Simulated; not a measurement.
# CH7NSSi2: results and run times by method

CH7NSSi2 (SMILES C1N[SiH2]S[SiH2]1) has 12 atoms, and is taken here as neutral and with spin multiplicity 1. A run at the CCSD(T)/def2-TZVPP level (286 basis functions) finished in 3.4 min, on 4 threads of an Arm Neoverse V1. Every run below took under five minutes.

Neighbour distances include: Si–S 2.14 Å, Si–N 1.72 Å, Si–C 1.89 Å, C–N 1.45 Å. Single points, computed with an electronic-structure code. Hardware for each run: 4 threads of an Arm Neoverse V1.

| Method | Basis | Energy (hartree) | Correlation energy (hartree) | HOMO–LUMO gap (eV) | Dipole (D) | Wall time | Notes |
| --- | --- | --- | --- | --- | --- | --- | --- |
| PBE-D4 | def2-TZVPP (286 functions) | −1073.80634 | – | 4.79 | 2.52 | 3.3 s | also forces |
| r²SCAN-D4 | def2-TZVPP (286 functions) | −1074.26207 | – | 5.44 | 2.59 | 7.0 s | also forces |
| PBE0-D4 | def2-TZVPP (286 functions) | −1073.90996 | – | 6.99 | – | 4.6 s |  |
| ωB97M-V | def2-TZVPP (286 functions) | −1074.28506 | – | 10.96 | 2.54 | 17 s | also forces |
| ωB97X-V | def2-TZVPP (286 functions) | −1074.21739 | – | 11.40 | – | 12 s |  |
| B2PLYP | def2-TZVPP (286 functions) | −1073.94129 | – | – | – | 8.5 s | 17 frozen orbitals |
| MP2 | def2-QZVPP (534 functions) | −1072.83183 | −0.85562 | – | – | 31 s | 17 frozen orbitals |
| CCSD(T) | def2-TZVPP (286 functions) | −1072.83175 | −0.88945 | – | – | 3.4 min | 17 frozen orbitals |

With matching settings and hardware, r²SCAN-D4/def2-TZVPP took about 2.2 times as long as PBE-D4/def2-TZVPP, and ωB97M-V/def2-TZVPP about 5.2 times. No ratio to PBE-D4/def2-TZVPP is drawn for the other higher levels, since the runs differ in settings.

The CCSD(T)/def2-TZVPP run was launched with `dft run in.yaml --threads 4 --pin off --events-out ev --progress --plain --max-ram 10444MiB`.

Times are wall-clock times, each measured once on a shared host, where other jobs can slow it. The program was a development build of December 2026, and later builds may differ in speed. Unless noted, its times include a search for a lower state from other starts. Results belong to these settings; their convergence is not shown here.
